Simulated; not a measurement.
# How long does r²SCAN take for Ga4As5?

Ga4As5 has 9 atoms, and is taken here as neutral and with spin multiplicity 2. A run at the r²SCAN-D4/def2-SVP level (288 basis functions) finished in 2.1 min, on 4 threads of an Intel Xeon at 2.5 GHz, building on an earlier run.

Neighbour distances: As–As 2.42 Å, Ga–As 2.29 to 2.95 Å, Ga–Ga 2.83 to 2.90 Å. Single points, run with an electronic-structure code. Settings: def2-SVP (288 functions); unrestricted; no search from other starts. Each run used 4 threads of an Intel Xeon at 2.5 GHz.
- PBE-D4: 60 s; energy −18873.88206 hartree
- r²SCAN-D4 (started from an earlier run): 2.1 min; energy −18876.63714 hartree

No cost ratio is given, since the runs differ in settings.

The r²SCAN-D4 run was launched with `dft run in.yaml --threads 4 --pin off --events-out ev --progress --plain --max-ram 6963MiB`.

Times are wall-clock times, each measured once on a shared host, where other jobs can slow it. The program was a development build of December 2026, and later builds may differ in speed. Results belong to these settings; their convergence is not shown here.
